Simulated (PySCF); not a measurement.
The cost of calculations on C8H11

C8H11 (SMILES C#CC[C+]1CCCC1) has 19 atoms, and is taken here with a charge of +1 and with spin multiplicity 1. An NMR calculation at the PBE0/pcSseg-1 level (191 basis functions) finished in 26 s in PySCF, on 1 thread of an Arm Neoverse V2. Every run below took under a minute.

Neighbour distances: C–C 1.20 to 1.54 Å, C–H 1.05 to 1.10 Å. NMR calculations with field gradients and a triplet excitation, run with PySCF 2.14.0 (with in-house routines). Settings: density fitting. Hardware for each run: 1 thread of an Arm Neoverse V2.

Method  Basis                     Mean C shielding (ppm)  Mean H shielding (ppm)  HOMO–LUMO gap (eV)  Wall time
B97-D   6-31G* (134 functions)    104.2                   28.63                   1.72                40 s
PBE0    pcSseg-1 (191 functions)  89.2                    27.87                   3.85                26 s

No cost ratio is given, since the runs differ in settings.

Times are wall-clock times, each measured once on a host shared with other jobs, which makes it rough. Results belong to these settings; their convergence is not shown here.
